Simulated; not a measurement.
# C3HCa: results and run times by method

C3HCa (SMILES [C]1=[C]2[Ca][CH]12) has 5 atoms, and is taken here as neutral and with spin multiplicity 2. A run at the r²SCAN-D4/def2-SVP level (71 basis functions) took 15 s, on 1 thread of an Intel Xeon at 2.5 GHz (Skylake/Cascade Lake). Every run below took under a minute.

Neighbour distances: Ca–C 2.34 to 3.04 Å, C–C 1.38 to 1.46 Å, C–H 1.08 Å. Single points, computed with an electronic-structure code. Settings: unrestricted. Hardware for each run: 1 thread of an Intel Xeon at 2.5 GHz (Skylake/Cascade Lake).

| Method | Basis | Energy (hartree) | Wall time | Notes |
| --- | --- | --- | --- | --- |
| r²SCAN-D4 | def2-SVP (71 functions) | −792.04182 | 15 s | no search from other starts |
| HF | STO-3G (29 functions) | −782.54303 | 5.2 s |  |

No ratio is drawn from the two times, since the runs differ in settings. A busy host probably lengthened the runs of r²SCAN-D4/def2-SVP and HF/STO-3G.

The r²SCAN-D4/def2-SVP run was launched with `dft run input.yaml --threads 1 --pin off --max-ram 2610MiB --events-out events.jsonl --progress --plain --runs-dir runs`.

Each time is the wall time of a single run on a host shared with other jobs, which makes it rough. The times of the program are those of a development build of December 2026. Unless noted, its times include a search for a lower state from other starts. The results hold for the settings shown, and need not be converged.
